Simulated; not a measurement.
Timings for CH2GaO: PBE, CCSD(T) and more

CH2GaO has 5 atoms, and is taken here as neutral and with spin multiplicity 2. A run at the CCSD(T)/def2-TZVPP level (138 basis functions) needed 80 s, on 2 threads of an Arm Neoverse V1. Every run below took under five minutes.

Neighbour distances: Ga–C 1.94 Å, C–O 1.15 Å, Ga–H 1.54 Å. Single points, computed with an electronic-structure code. Settings: def2-TZVPP (138 functions); unrestricted. Each run used 2 threads of an Arm Neoverse V1.

Method     Energy (hartree)  Correlation energy (hartree)  Wall time  Notes
PBE-D4     −2038.96072       –                             2.6 s
r²SCAN-D4  −2039.30922       –                             6.0 s
B3LYP-D4   −2039.43454       –                             3.9 s
PBE0-D4    −2038.99426       –                             3.5 s
ωB97M-V    −2039.23205       –                             14 s
CCSD(T)    −2037.77201       −0.62959                      80 s       11 frozen orbitals

No ratio to PBE-D4 is drawn for the higher levels, because of different settings or searches for a lower state.

The CCSD(T) run was launched with:
    dft run in.yaml --threads 2 --pin off --events-out ev --progress --plain --max-ram 4352MiB

Each time is the wall time of a single run on a shared host, where other jobs can slow it. The times of the program are those of a development build of December 2026. Unless noted, its times include a search for a lower state from other starts. The results hold for the settings shown, and need not be converged.
